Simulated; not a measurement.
# The cost of calculations on C10H7O3W

C10H7O3W has 21 atoms, and is taken here with a charge of +1 and with spin multiplicity 1. A run at the RPA@PBE/def2-SVP level (249 basis functions) needed 22 s, on 4 threads of an Arm Neoverse V2, building on an earlier run. Every run below took under five minutes.

Neighbour distances: W–C 2.03 to 2.38 Å, C–O 1.14 to 1.15 Å, C–C 1.41 to 1.43 Å, C–H 1.09 Å. Single points, run with an electronic-structure code. Settings: no search from other starts; core potential. Hardware for each run: 4 threads of an Arm Neoverse V2.

| Method | Basis | Energy (hartree) | Correlation energy (hartree) | HOMO–LUMO gap (eV) | Wall time | Notes |
| --- | --- | --- | --- | --- | --- | --- |
| PBE-D4 | def2-SVP (249 functions) | −676.80271 | – | 2.31 | 5.5 s | started from an earlier run |
| r²SCAN-D4 | def2-TZVP (485 functions) | −677.85865 | – | 2.51 | 26 s | started from an earlier run |
| PBE0-D4 | def2-SVP (249 functions) | −676.74540 | – | 4.04 | 11 s | started from an earlier run |
| B2PLYP | def2-SVPD (360 functions) | −676.73855 | – | – | 81 s | 13 frozen orbitals; unrestricted |
| MP2 | def2-SVP (249 functions) | −675.32697 | −2.26994 | – | 10 s | 13 frozen orbitals; started from an earlier run |
| RPA@PBE | def2-SVP (249 functions) | −676.19867 | −3.27809 | – | 22 s | 13 frozen orbitals; started from an earlier run |

No ratio to PBE-D4/def2-SVP is drawn for the higher levels, because of different settings or a start from an earlier run.

The RPA@PBE/def2-SVP run was launched with `dft run in.yaml --threads 4 --pin off --events-out ev --progress --plain --max-ram 6963MiB`.

Each time is the wall time of a single run on a host shared with other jobs, which makes it rough. The program was a development build of December 2026, and later builds may differ in speed. The results hold for the settings shown, and need not be converged.
